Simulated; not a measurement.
# How long does HSE06 take for CdAl47N47?

The system is a supercell of composition CdAl47N47 with a charge of +1 per cell. A run at the HSE06 level (95 atoms, 1×1×1 shifted k mesh) finished in 44 s, on one NVIDIA H100 GPU and 4 threads of an AMD EPYC 7R13 (Zen 3), building on an earlier run. Every run below took under a minute.

Cell: 95 atoms, edges of 10.843, 10.843 and 10.036 Å, angles of 90°, 90° and 120°, 10.76 Å³ per atom. Single points with forces, computed with an electronic-structure code. Settings: spin-polarised; total moment held. Each one ran with one NVIDIA H100 GPU and 4 threads of an AMD EPYC 7R13 (Zen 3).
- PBE (plane waves to 420 eV with PAW; 2×2×2 shifted mesh; started from an earlier run; also populations, field gradients and analysis of states): 17 s; gap 0.64 eV, largest force 0.022 eV/Å, net moment 1.00 μB
- r²SCAN (plane waves to 500 eV with PAW; 1×1×1 shifted mesh): 4.4 s; gap 1.10 eV, largest force 0.223 eV/Å, net moment 1.00 μB
- HSE06 (plane waves to 420 eV with PAW; 1×1×1 shifted mesh; started from an earlier run; also populations, field gradients and analysis of states): 44 s; gap 1.53 eV, largest force 0.460 eV/Å, net moment 1.00 μB

No ratio to PBE is drawn for r²SCAN or HSE06, since the runs differ in settings.

Each time is the wall time of a single run on a host shared with other jobs, which makes it rough. Other jobs may have used the GPU too. The times of the program are those of a development build of December 2026. With spin, its times can include a search for a lower state. Gaps lie between the cell's highest filled and lowest empty level on the k mesh. Results belong to these settings; their convergence is not shown here.
